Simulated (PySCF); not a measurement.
Timings for C6H13O2: CAM-B3LYP and PBE0

C6H13O2 (SMILES CCC(C)(C)OC[O-]) has 21 atoms, and is taken here with a charge of −1 and with spin multiplicity 1. An NMR calculation at the PBE0/pcSseg-1 level (201 basis functions) took 41 s in PySCF, on 1 thread of an Intel Xeon Platinum 8259CL (Cascade Lake). Every run below took under a minute.

Neighbour distances: C–O 1.29 to 1.52 Å, C–C 1.52 to 1.55 Å, C–H 1.10 to 1.14 Å. NMR calculation, computed with PySCF 2.14.0 (with in-house routines). Settings: pcSseg-1 (201 functions); density fitting. PBE0 took 41 s on 1 thread of an Intel Xeon Platinum 8259CL (Cascade Lake). Result: mean C shielding 137.5 ppm, mean H shielding 29.23 ppm, HOMO–LUMO gap 5.12 eV.

The geometry is the same as above. Single point, computed with PySCF 2.14.0 (with in-house routines). Settings: 6-311+G** (254 functions); density fitting; continuum solvent, cyclohexane. CAM-B3LYP took 34 s on 1 thread of an Intel Xeon Platinum 8259CL (Cascade Lake). Result: energy −386.88949 hartree, HOMO–LUMO gap 6.58 eV.

Each time is the wall time of a single run on a host shared with other jobs, which makes it rough. The results hold for the settings shown, and need not be converged.
